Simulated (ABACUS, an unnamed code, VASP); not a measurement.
# What PBE and B3LYP cost for V

The system is a crystal of composition V. A relaxation of cell and atoms at the B3LYP level (1 atom, 6×6×6 k mesh) finished in 62 s in the unnamed code, on 2 threads of an Intel Xeon at 2.7 GHz.

Starting cell: 1 atom, space group Im-3m, edges of 2.623 Å, angles of 109.5°, 13.89 Å³ per atom. Relaxations of cell and atoms, run with the unnamed code.

| Method | Basis | k mesh | Relaxed volume (Å³/atom) | Gap (eV) | Net moment (μB) | Wall time | Hardware | Notes |
| --- | --- | --- | --- | --- | --- | --- | --- | --- |
| PBE | PAW, 420 eV | 20×20×20 | 13.46 | none | – | 20 s | 1 thread, Arm Neoverse N1 | no spin polarisation |
| r²SCAN-D3(BJ) | PAW, 500 eV | 12×12×12 | 13.01 | none | 0.18 | 14 s | 2 threads, Arm Neoverse V1 | spin-polarised |
| B3LYP | PAW, 420 eV | 6×6×6 | 13.51 | none | 0.78 | 62 s | 2 threads, Intel Xeon at 2.7 GHz | spin-polarised; also fields on a grid |
| HSE06 | PAW, 420 eV | 6×6×6 | 13.30 | none | 0.78 | 84 s | 2 threads, Intel Xeon at 2.7 GHz | spin-polarised |
| PBE0 | PAW, 420 eV | 6×6×6 | 13.27 | none | 0.78 | 1.7 min | 2 threads, Intel Xeon at 2.7 GHz | spin-polarised |

No ratio to PBE is drawn for the higher levels, since the runs differ in hardware and settings.

The cell is the same as at the start above. Single points with populations, computed with VASP 6.6.1. Settings: spin-polarised.

| Method | Basis | k mesh | Gap (eV) | Pressure (GPa) | Net moment (μB) | Notes |
| --- | --- | --- | --- | --- | --- | --- |
| PBE | PAW (V_sv), 500 eV | 8×8×8 | none | −6.4 | 0.00 | also fields on a grid |
| r²SCAN | PAW (V_sv), 520 eV | 8×8×8 | none | −8.6 | 0.00 |  |
| HF | PAW (V_sv), 400 eV | 6×6×6 | none | 23.4 | 1.25 |  |
| PBE0 | PAW (V_sv), 400 eV | 8×8×8 | none | −14.2 | 0.02 |  |

Another cell: 1 atom, space group Im-3m, edges of 2.563 Å, angles of 109.5°, 12.97 Å³ per atom. Single points with forces and populations, computed with the unnamed code. Settings: a 14×14×14 k mesh; no spin polarisation.

| Method | Basis | Gap (eV) | Wall time | Hardware |
| --- | --- | --- | --- | --- |
| PBE | PAW, 420 eV | none | 40 s | 1 × NVIDIA H100 + 2 threads, AMD EPYC 7R13 (Zen 3) |
| r²SCAN | PAW, 500 eV | none | 1.5 s | 1 × NVIDIA GB300 + 8 threads, Arm Neoverse V2 |
| PBE0 | PAW, 420 eV | none | 6.7 min | 1 × NVIDIA H100 + 2 threads, AMD EPYC 7R13 (Zen 3) |

No ratio to PBE is drawn for r²SCAN or PBE0, because of different hardware or settings or a GPU on a shared host.

Cell: 1 atom, space group Im-3m, edges of 2.623 Å, angles of 109.5°, 13.89 Å³ per atom. Single points with stress, run with ABACUS 3.10.1. Settings: an 8×8×8 k mesh; spin-polarised. Each one ran with 4 MPI ranks on an Intel Xeon 6975P-C (Granite Rapids).

| Method | Basis | Gap (eV) | Pressure (GPa) | Net moment (μB) |
| --- | --- | --- | --- | --- |
| PBE | PseudoDojo NC SR 0.4.1 PBE standard, 1143 eV | none | −6.4 | 0.00 |
| TPSS | SG15 ONCV 1.2 PBE, 1320 eV | none | −10.3 | 0.16 |

The B3LYP run was launched with `dft run input.yaml --threads 2 --pin off --max-ram 5632MiB --backend cpu --events-out ev --progress --plain --runs-dir out`.

Times are wall-clock times, each measured once on a host shared with other jobs, which makes it rough. Other jobs may have used the GPU too. The times of the unnamed code are those of a development build of December 2026. With spin, its times can include a search for a lower state. The 6×6×6 mesh is coarse, and a denser one would cost more. Some runs may not have reached the lowest state. The results hold for the settings shown, and need not be converged.
